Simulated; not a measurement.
# Timings for FeCl2: PBE, CCSD(T) and more

FeCl2 has 3 atoms, and is taken here as neutral and with spin multiplicity 5, which need not be its ground state. A run at the CCSD(T)/def2-TZVPD level (140 basis functions) finished in 17 s, on 4 threads of an Arm Neoverse V2, building on an earlier run. Every run below took under five minutes.

Neighbour distances: Fe–Cl 2.12 Å. Single points, computed with an electronic-structure code. Settings: unrestricted. Each one ran with 4 threads of an Arm Neoverse V2.

| Method | Basis | Energy (hartree) | Correlation energy (hartree) | Wall time | Notes |
| --- | --- | --- | --- | --- | --- |
| PBE-D4 | def2-TZVP (119 functions) | −2183.65521 | – | 2.7 s | no search from other starts; started from an earlier run |
| revPBE-D4 | def2-TZVP (119 functions) | −2184.00180 | – | 2.8 s | no search from other starts; started from an earlier run |
| B97M-V | def2-TZVP (119 functions) | −2183.74424 | – | 59 s | no search from other starts; started from an earlier run |
| r²SCAN-D4 | def2-TZVP (119 functions) | −2184.19106 | – | 23 s | no search from other starts; started from an earlier run |
| HF | def2-TZVP (119 functions) | −2181.61126 | – | 2.2 s | no search from other starts; started from an earlier run |
| B3LYP-D4 | 6-31G (53 functions) | −2184.05669 | – | 5.5 s | no search from other starts |
| PBE0-D4 | def2-TZVP (119 functions) | −2183.74390 | – | 26 s | started from an earlier run; also forces |
| PBE-QIDH | def2-TZVP (119 functions) | −2183.40620 | – | 12 s | 15 frozen orbitals; no search from other starts; started from an earlier run |
| MP2 | def2-TZVP (119 functions) | −2182.39422 | −0.78296 | 1.6 s | 15 frozen orbitals; no search from other starts; started from an earlier run |
| RPA@PBE | def2-TZVP (119 functions) | −2182.75816 | −1.27301 | 3.9 s | 15 frozen orbitals; no search from other starts; started from an earlier run |
| CCSD(T) | def2-TZVPD (140 functions) | −2182.45516 | −0.84227 | 17 s | 15 frozen orbitals; no search from other starts; started from an earlier run |

No ratio to PBE-D4/def2-TZVP is drawn for the higher levels, because of different settings or a start from an earlier run.

The CCSD(T)/def2-TZVPD run was launched with `dft run in.yaml --threads 4 --pin off --events-out ev --progress --plain --max-ram 3916MiB`.

Times are wall-clock times, each measured once on a shared host, where other jobs can slow it. The program was a development build of December 2026, and later builds may differ in speed. Unless noted, its times include a search for a lower state from other starts. The results hold for the settings shown, and need not be converged.
